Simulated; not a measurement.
# Timings for LiAlH3S: PBE, CCSD(T) and more

LiAlH3S (SMILES [Li][AlH][SH2+]) has 6 atoms, and is taken here with a charge of +1 and with spin multiplicity 1. A run at the CCSD(T)/def2-TZVPP level (145 basis functions) finished in 38 s, on 2 threads of an Intel Xeon at 2.5 GHz. Every run below took under a minute.

Neighbour distances: Al–S 2.52 Å, Li–Al 2.69 Å, S–H 1.35 Å, Al–H 1.60 Å. Single points, computed with an electronic-structure code. Settings: def2-TZVPP (145 functions). Hardware for each run: 2 threads of an Intel Xeon at 2.5 GHz.
- PBE-D4: 6.0 s; energy −649.40304 hartree
- r²SCAN-D4: 15 s; energy −649.67393 hartree
- B3LYP-D4: 13 s; energy −649.79422 hartree
- PBE0-D4: 14 s; energy −649.46504 hartree, HOMO–LUMO gap 4.51 eV
- ωB97M-V: 26 s; energy −649.68093 hartree
- CCSD(T) (10 frozen orbitals): 38 s; energy −648.81190 hartree, correlation energy −0.34561 hartree

No ratio to PBE-D4 is drawn for the higher levels, because of possibly different loads on the hosts. A busy host probably lengthened the runs of r²SCAN-D4, B3LYP-D4 and PBE0-D4.

The CCSD(T) run was launched with `dft run in.yaml --threads 2 --pin off --events-out ev --progress --plain --max-ram 4352MiB`.

Times are wall-clock times, each measured once on a shared host, where other jobs can slow it. The program was a development build of December 2026, and later builds may differ in speed. Unless noted, its times include a search for a lower state from other starts. The results hold for the settings shown, and need not be converged.
